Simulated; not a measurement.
# C2H10SiSn at 3 levels of theory: results, times and hardware

C2H10SiSn has 14 atoms, and is taken here as neutral and with spin multiplicity 3, which need not be its ground state. A run at the PBE0-D4/def2-TZVP level (209 basis functions) finished in 26 s, on 2 threads of an AMD EPYC 7R13 (Zen 3). Every run below took under a minute.

Neighbour distances include: Sn–Si 2.59 Å, Sn–C 2.18 Å, Sn–H 1.74 Å, Si–H 1.51 Å. Single points, computed with an electronic-structure code. Settings: def2-TZVP (209 functions); unrestricted; no search from other starts; core potential. Each one ran with 2 threads of an AMD EPYC 7R13 (Zen 3).
- PBE-D4 (started from an earlier run): 13 s; energy −585.57726 hartree
- r²SCAN-D4 (started from an earlier run): 27 s; energy −585.84681 hartree
- PBE0-D4: 26 s; energy −585.62807 hartree

No ratio to PBE-D4 is drawn for r²SCAN-D4 or PBE0-D4, because of different settings or a start from an earlier run.

The PBE0-D4 run was launched with `dft run in.yaml --threads 2 --pin off --events-out ev --progress --plain --max-ram 32768MiB --backend cpu`.

Each time is the wall time of a single run on a shared host, where other jobs can slow it. The program was a development build of December 2026, and later builds may differ in speed. The results hold for the settings shown, and need not be converged.
